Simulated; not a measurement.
# C5H5BrN2: results and run times by method

C5H5BrN2 (SMILES Nc1ccc(Br)nc1) has 13 atoms, and is taken here as neutral and with spin multiplicity 1. A run at the CCSD(T)/def2-SVP level (155 basis functions) took 2.6 min, on 2 threads of an Intel Xeon at 2.5 GHz (Skylake/Cascade Lake).

Neighbour distances include: C–Br 1.90 Å, C–N 1.31 to 1.37 Å, C–C 1.39 to 1.41 Å, N–H 1.01 Å. Single points, computed with an electronic-structure code. Hardware for each run: 2 threads of an Intel Xeon at 2.5 GHz (Skylake/Cascade Lake).
- MP2 (def2-TZVPP, 335 functions; 16 frozen orbitals): 50 s; energy −2875.13529 hartree, correlation energy −1.46767 hartree
- CCSD(T) (def2-SVP, 155 functions; 16 frozen orbitals): 2.6 min; energy −2874.30027 hartree, correlation energy −1.28594 hartree

No cost ratio is given, since the runs differ in settings.

Another geometry was used too. Neighbour distances include: C–Br 1.90 Å, C–N 1.31 to 1.37 Å, C–C 1.38 to 1.40 Å, N–H 1.01 Å. Single point, run with an electronic-structure code. Settings: def2-SVP (155 functions); no search from other starts. r²SCAN-D4 took 6.6 s on 2 threads of an Intel Xeon at 2.5 GHz (Skylake/Cascade Lake). Result: energy −2876.49066 hartree, HOMO–LUMO gap 3.75 eV.

The CCSD(T)/def2-SVP run was launched with `dft run input.yaml --threads 2 --pin off --max-ram 5220MiB --events-out events.jsonl --progress --plain --runs-dir runs`.

Each time is the wall time of a single run on a shared host, where other jobs can slow it. The times of the program are those of a development build of December 2026. Unless noted, its times include a search for a lower state from other starts. The results hold for the settings shown, and need not be converged.
